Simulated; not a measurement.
# How long does CCSD(T) take for AlBH3S?

AlBH3S has 6 atoms, and is taken here as neutral and with spin multiplicity 2. A run at the CCSD(T)/def2-TZVPP level (157 basis functions) finished in 50 s, on 2 threads of an Arm Neoverse V2.

Neighbour distances: Al–S 2.01 Å, Al–B 2.07 Å, B–H 1.18 to 1.23 Å. Single points, run with an electronic-structure code. Settings: def2-TZVPP (157 functions); unrestricted. Hardware for each run: 2 threads of an Arm Neoverse V2.

| Method | Energy (hartree) | Correlation energy (hartree) | Wall time | Notes |
| --- | --- | --- | --- | --- |
| PBE-D4 | −666.92460 | – | 4.7 s |  |
| r²SCAN-D4 | −667.20524 | – | 9.5 s |  |
| B3LYP-D4 | −667.32534 | – | 5.5 s |  |
| PBE0-D4 | −666.98297 | – | 4.5 s |  |
| ωB97M-V | −667.20525 | – | 16 s |  |
| CCSD(T) | −666.28262 | −0.40883 | 50 s | 11 frozen orbitals |

No ratio to PBE-D4 is drawn for the higher levels, because of different settings or searches for a lower state.

The CCSD(T) run was launched with `dft run in.yaml --threads 2 --pin off --events-out ev --progress --plain --max-ram 4352MiB`.

Each time is the wall time of a single run on a shared host, where other jobs can slow it. The times of the program are those of a development build of December 2026. Unless noted, its times include a search for a lower state from other starts. The results hold for the settings shown, and need not be converged.
